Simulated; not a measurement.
How long does CCSD(T) take for C4H4BClO?

C4H4BClO (SMILES Bc1ccc(Cl)o1) has 11 atoms, and is taken here as neutral and with spin multiplicity 1. A run at the CCSD(T)/def2-SVP level (122 basis functions) took 26 s, on 2 threads of an Arm Neoverse V2.

Neighbour distances include: C–Cl 1.69 Å, C–O 1.32 to 1.38 Å, C–C 1.38 to 1.41 Å, B–C 1.51 Å. Single points, run with an electronic-structure code. Hardware for each run: 2 threads of an Arm Neoverse V2.

Method   Basis                       Energy (hartree)  Correlation energy (hartree)  Wall time  Notes
MP2      def2-TZVPP (284 functions)  −714.05620        −1.14422                      12 s       11 frozen orbitals
CCSD(T)  def2-SVP (122 functions)    −713.45804        −0.99349                      26 s       11 frozen orbitals

No ratio is drawn from the two times, since the runs differ in settings.

Another geometry was used too. Neighbour distances include: C–Cl 1.70 Å, C–O 1.33 to 1.37 Å, C–C 1.37 to 1.40 Å, B–C 1.52 Å. Single point, computed with an electronic-structure code. Settings: def2-SVP (122 functions); no search from other starts. r²SCAN-D4 took 2.9 s on 2 threads of an Arm Neoverse V2. Result: energy −714.56055 hartree, HOMO–LUMO gap 3.67 eV.

The CCSD(T)/def2-SVP run was launched with:
    dft run input.yaml --threads 2 --pin off --max-ram 5220MiB --events-out events.jsonl --progress --plain --runs-dir runs

Times are wall-clock times, each measured once on a shared host, where other jobs can slow it. The times of the program are those of a development build of December 2026. Unless noted, its times include a search for a lower state from other starts. Results belong to these settings; their convergence is not shown here.
